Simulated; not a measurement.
# C2H6CrO2 at 2 levels of theory: results, times and hardware

C2H6CrO2 has 11 atoms, and is taken here as neutral and with spin multiplicity 1. A run at the r²SCAN-D4/def2-SVP level (117 basis functions) took 2.7 s, on 2 threads of an Intel Xeon Platinum 8259CL (Cascade Lake). Every run below took under ten seconds.

Neighbour distances: Cr–O 1.54 Å, Cr–C 1.96 to 2.12 Å, Cr–H 1.96 Å, C–H 1.09 to 1.15 Å. Single points, computed with an electronic-structure code. Each one ran with 2 threads of an Intel Xeon Platinum 8259CL (Cascade Lake).
- r²SCAN-D4 (def2-SVP, 117 functions; no search from other starts): 2.7 s; energy −1274.27149 hartree, HOMO–LUMO gap 2.65 eV
- HF (STO-3G, 44 functions): 1.7 s; energy −1258.26012 hartree

No ratio is drawn from the two times, since the runs differ in settings.

The r²SCAN-D4/def2-SVP run was launched with `dft run input.yaml --threads 2 --pin off --max-ram 5220MiB --events-out events.jsonl --progress --plain --runs-dir runs`.

Times are wall-clock times, each measured once on a shared host, where other jobs can slow it. The times of the program are those of a development build of December 2026. Unless noted, its times include a search for a lower state from other starts. Results belong to these settings; their convergence is not shown here.
